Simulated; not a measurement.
# Timings for Mg11HfO12: r²SCAN and HSE06

The system is a supercell of composition Mg11HfO12 with a charge of +1 per cell. A run at the HSE06 level (24 atoms, 1×1×1 shifted k mesh) finished in 14 s, on one NVIDIA H100 GPU and 4 threads of an AMD EPYC 7R13 (Zen 3). Every run below took under a minute.

Cell: 24 atoms, edges of 5.960, 5.960 and 8.940 Å, angles of 60°, 9.36 Å³ per atom. Single points with forces, populations and analysis of states, computed with an electronic-structure code. Settings: a 1×1×1 shifted k mesh; spin-polarised; symmetry off.

| Method | Basis | Gap (eV) | Largest force (eV/Å) | Net moment (μB) | Wall time | Hardware |
| --- | --- | --- | --- | --- | --- | --- |
| r²SCAN | PAW, 500 eV | 1.02 | 0.286 | 1.00 | 20 s | 4 threads, AMD EPYC 7R13 (Zen 3) |
| HSE06 | PAW, 420 eV | 1.81 | 0.273 | 1.00 | 14 s | 1 × NVIDIA H100 + 4 threads, AMD EPYC 7R13 (Zen 3) |

No cost ratio is given, since the runs differ in hardware and settings. At one k point in this cell, the results of HSE06 may be off.

The HSE06 run was launched with `dft run in.yaml --threads 4 --pin off --max-ram 61750MiB --runs-dir r --events-out ev --progress --plain --backend cuda --devices 0, --max-vram 37GiB`.

Times are wall-clock times, each measured once on a host shared with other jobs, which makes it rough. Other jobs may have used the GPU too. The times of the program are those of a development build of December 2026. With spin, its times can include a search for a lower state. Gaps lie between the cell's highest filled and lowest empty level on the k mesh. The 1×1×1 mesh is coarse, and a denser one would cost more. Results belong to these settings; their convergence is not shown here.
